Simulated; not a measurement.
# What HF and r²SCAN cost for AlSi2SbH

AlSi2SbH has 5 atoms, and is taken here with a charge of +1 and with spin multiplicity 1. A run at the r²SCAN-D4/def2-SVP level (85 basis functions) took 1.8 s, on 1 thread of an Intel Xeon 6975P-C (Granite Rapids). Every run below took under ten seconds.

Neighbour distances include: Si–Sb 2.82 Å, Al–Sb 2.74 Å, Si–Si 2.56 Å, Al–Si 2.46 Å. Single points, run with an electronic-structure code. Each run used 1 thread of an Intel Xeon 6975P-C (Granite Rapids).

| Method | Basis | Energy (hartree) | HOMO–LUMO gap (eV) | Wall time | Notes |
| --- | --- | --- | --- | --- | --- |
| r²SCAN-D4 | def2-SVP (85 functions) | −1061.67478 | 0.44 | 1.8 s | no search from other starts; core potential |
| HF | STO-3G (55 functions) | −7061.87314 | – | 1.8 s |  |

No ratio is drawn from the two times, since the runs differ in settings.

The r²SCAN-D4/def2-SVP run was launched with `dft run input.yaml --threads 1 --pin off --max-ram 2610MiB --events-out events.jsonl --progress --plain --runs-dir runs`.

Each time is the wall time of a single run on a shared host, where other jobs can slow it. The times of the program are those of a development build of December 2026. Unless noted, its times include a search for a lower state from other starts. The results hold for the settings shown, and need not be converged.
